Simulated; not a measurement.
# Timings for C22H24S3Si2: PBE and PBE0

C22H24S3Si2 (SMILES C[Si](C)(C)C#Cc1ccc(-c2ccc(-c3ccc(C#C[Si](C)(C)C)s3)s2)s1) has 51 atoms, and is taken here as neutral and with spin multiplicity 3, which need not be its ground state. A run at the PBE0-D4/def2-TZVP level (1011 basis functions) needed 26 s, on one NVIDIA H100 GPU and 2 threads of an AMD EPYC 7R13 (Zen 3). Every run below took under a minute.

Neighbour distances: C–S 1.75 to 1.76 Å, Si–C 1.85 to 1.89 Å, C–C 1.24 to 1.44 Å, C–H 1.10 to 1.11 Å. Single points, computed with an electronic-structure code. Settings: def2-TZVP (1011 functions); unrestricted; no search from other starts; density fitting. Each run used one NVIDIA H100 GPU and 2 threads of an AMD EPYC 7R13 (Zen 3).
- PBE-D4 (started from an earlier run): 15 s; energy −2624.79378 hartree
- PBE0-D4: 26 s; energy −2625.00382 hartree

No cost ratio is given, since the runs differ in settings.

The PBE0-D4 run was launched with `dft run in.yaml --threads 2 --pin off --events-out ev --progress --plain --max-ram 32768MiB --backend cuda --devices 0, --max-vram 18GiB`.

Times are wall-clock times, each measured once on a shared host, where other jobs can slow it. Other jobs may have used the GPU too. The times of the program are those of a development build of December 2026. The results hold for the settings shown, and need not be converged.
